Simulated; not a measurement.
How long does CCSD(T) take for C6H6ClNSi?

C6H6ClNSi (SMILES C#C[SiH](Cl)n1cccc1) has 15 atoms, and is taken here as neutral and with spin multiplicity 1. A run at the CCSD(T)/def2-SVP level (164 basis functions) took 44 s, on 4 threads of an Arm Neoverse V2.

Neighbour distances include: Si–Cl 2.06 Å, Si–N 1.75 Å, Si–C 1.82 Å, C–N 1.38 Å. Single points, computed with an electronic-structure code. Each run used 4 threads of an Arm Neoverse V2.

Method   Basis                       Energy (hartree)  Correlation energy (hartree)  Wall time  Notes
MP2      def2-TZVPP (385 functions)  −1035.16609       −1.43815                      14 s       17 frozen orbitals
CCSD(T)  def2-SVP (164 functions)    −1034.40841       −1.26192                      44 s       17 frozen orbitals

No cost ratio is given, since the runs differ in settings.

Another geometry was used too. Neighbour distances include: Si–Cl 2.02 Å, Si–N 1.75 Å, Si–C 1.85 Å, C–N 1.37 Å. Single point, run with an electronic-structure code. Settings: def2-SVP (164 functions); no search from other starts. r²SCAN-D4 took 2.1 s on 4 threads of an Arm Neoverse V2. Result: energy −1036.02755 hartree.

The CCSD(T)/def2-SVP run was launched with:
    dft run input.yaml --threads 4 --pin off --max-ram 7830MiB --events-out events.jsonl --progress --plain --runs-dir runs

Each time is the wall time of a single run on a host shared with other jobs, which makes it rough. The times of the program are those of a development build of December 2026. Unless noted, its times include a search for a lower state from other starts. Results belong to these settings; their convergence is not shown here.
